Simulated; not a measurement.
# What LDA and r²SCAN cost for PO2

The system is a crystal of composition PO2. A relaxation of cell and atoms at the r²SCAN level (12 atoms, 8×8×8 k mesh) took 4.4 min, on 2 threads of a virtual AMD Turin (Zen 5).

Starting cell: 12 atoms, space group Imma, edges of 6.887 Å, angles of 135.4°, 120.7° and 77.1°, 15.97 Å³ per atom. Relaxation of cell and atoms, computed with an electronic-structure code. Settings: plane waves to 500 eV with PAW; an 8×8×8 k mesh; no spin polarisation. r²SCAN took 4.4 min on 2 threads of a virtual AMD Turin (Zen 5). Result: relaxed volume 15.94 Å³/atom, no gap.

Starting cell: 12 atoms, space group Imma, edges of 6.026 Å, angles of 115.1°, 108.8° and 104.7°, 13.92 Å³ per atom. Relaxation of cell and atoms, run with an electronic-structure code. Settings: plane waves to 420 eV with PAW; an 8×8×8 k mesh; no spin polarisation. LDA took 65 s on 2 threads of an Arm Neoverse V2. Result: relaxed volume 13.94 Å³/atom, no gap.

The r²SCAN run was launched with `dft run input.yaml --threads 2 --pin off --max-ram 5120MiB --backend cpu --events-out ev --progress --plain --runs-dir out`.

Times are wall-clock times, each measured once on a host shared with other jobs, which makes it rough. The times of the program are those of a development build of December 2026. Results belong to these settings; their convergence is not shown here.
